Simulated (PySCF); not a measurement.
# What ωB97X-D and PBE0 cost for AsP3Se3

AsP3Se3 has 7 atoms, and is taken here as neutral and with spin multiplicity 1. An NMR calculation at the PBE0/pcSseg-1 level (236 basis functions) took 85 s in PySCF, on 1 thread of an Intel Xeon Platinum 8488C (Sapphire Rapids). Every run below took under five minutes.

Neighbour distances: As–Se 2.37 to 2.38 Å, P–Se 2.24 Å, P–P 2.25 Å. NMR calculations, run with PySCF 2.14.0 (with in-house routines). Settings: pcSseg-1 (236 functions); density fitting. Each one ran with 1 thread of an Intel Xeon Platinum 8488C (Sapphire Rapids).
- PBE0 (also field gradients, a triplet excitation and fields on a grid): 85 s; HOMO–LUMO gap 4.55 eV
- ωB97X-D: 1.8 min; HOMO–LUMO gap 7.91 eV

No cost ratio is given, since the runs differ in settings.

Times are wall-clock times, each measured once on a shared host, where other jobs can slow it. Results belong to these settings; their convergence is not shown here.
